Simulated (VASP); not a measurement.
# Al15 at 2 levels of theory: results, times and hardware

The system is a supercell of composition Al15. A run at the r²SCAN level (15 atoms, 3×3×2 k mesh) took 2.1 min in VASP, with 1 MPI rank on an AMD EPYC (Zen 5). Every run below took under five minutes.

Starting cell: 15 atoms, edges of 5.625, 5.625 and 9.734 Å, angles of 90°, 90° and 120°, 17.78 Å³ per atom. Relaxation of the atoms, run with VASP 6.6.1. Settings: plane waves to 450 eV with PAW (Al); a 3×3×2 k mesh; no spin polarisation. PBEsol took 2.5 min with 1 MPI rank on an Intel Xeon. Result: no gap.

Cell: 15 atoms, edges of 5.625, 5.625 and 9.734 Å, angles of 90°, 90° and 120°, 17.78 Å³ per atom. Its atoms' positions may differ from those above. Single point with forces and stress, run with VASP 6.6.1. Settings: plane waves to 440 eV with PAW (Al); a 3×3×2 k mesh; no spin polarisation. r²SCAN took 2.1 min with 1 MPI rank on an AMD EPYC (Zen 5). Result: no gap, pressure −3.8 GPa, largest force 0.015 eV/Å.

The time of r²SCAN includes a first step with PBE, which took 34 s.

Each step of the r²SCAN run was launched with `mpirun -np 1 vasp_std > vasp.out`.

Each time is the wall time of a single run on a host shared with other jobs, which makes it rough. Results belong to these settings; their convergence is not shown here.
